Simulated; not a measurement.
# The cost of calculations on C3H8Ge

C3H8Ge has 12 atoms, and is taken here with a charge of −1 and with spin multiplicity 2. A run at the LC-ωPBE/def2-mTZVPP level (133 basis functions) needed 3.1 s, on 4 threads of an Arm Neoverse V1. Every run below took under ten seconds.

Neighbour distances: Ge–C 1.99 to 2.01 Å, C–C 1.53 Å, C–H 1.09 to 1.10 Å. Single points with forces, computed with an electronic-structure code. Settings: unrestricted. Hardware for each run: 4 threads of an Arm Neoverse V1.
- RPBE (x2c-TZVPPall, 253 functions): 4.9 s; energy −2217.95669 hartree
- LC-ωPBE (def2-mTZVPP, 133 functions): 3.1 s; energy −2195.79729 hartree

No cost ratio is given, since the runs differ in settings.

The LC-ωPBE/def2-mTZVPP run was launched with `dft run in.yaml --threads 4 --pin off --events-out ev --progress --plain --max-ram 10444MiB`.

Times are wall-clock times, each measured once on a host shared with other jobs, which makes it rough. The program was a development build of December 2026, and later builds may differ in speed. Unless noted, its times include a search for a lower state from other starts. The results hold for the settings shown, and need not be converged.
